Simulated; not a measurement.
# How long does r²SCAN take for KInTe2?

The system is a crystal of composition KInTe2. A run at the r²SCAN level (8 atoms, 6×6×6 k mesh) took 71 s, on 1 thread of an Arm Neoverse V2. Every run below took under five minutes.

Cell: 8 atoms, space group I4/mcm, edges of 7.094 Å, angles of 105.4°, 105.4° and 118°, 33.78 Å³ per atom. Single points with forces and stress, run with an electronic-structure code. Settings: no spin polarisation.

| Method | Basis | k mesh | Gap (eV) | Pressure (GPa) | Largest force (eV/Å) | Wall time | Hardware | Notes |
| --- | --- | --- | --- | --- | --- | --- | --- | --- |
| PBE | PAW, 420 eV | 4×4×4 | 1.06 | 2.0 | 0.354 | 3.4 s | 4 threads, Arm Neoverse V2 |  |
| PBEsol | PAW, 420 eV | 4×4×4 | 1.00 | 0.1 | 0.176 | 2.8 s | 4 threads, Intel Xeon Platinum 8488C (Sapphire Rapids) |  |
| r²SCAN | PAW, 500 eV | 6×6×6 | 1.39 | 1.2 | 0.150 | 71 s | 1 thread, Arm Neoverse V2 | also populations |

No ratio to PBE is drawn for r²SCAN, since the runs differ in hardware and settings.

The r²SCAN run was launched with `dft run input.yaml --threads 1 --pin off --max-ram 2560MiB --backend cpu --events-out ev --progress --plain --runs-dir out`.

Times are wall-clock times, each measured once on a host shared with other jobs, which makes it rough. The times of the program are those of a development build of December 2026. Gaps are read on the k mesh, which can miss the band edges. Results belong to these settings; their convergence is not shown here.
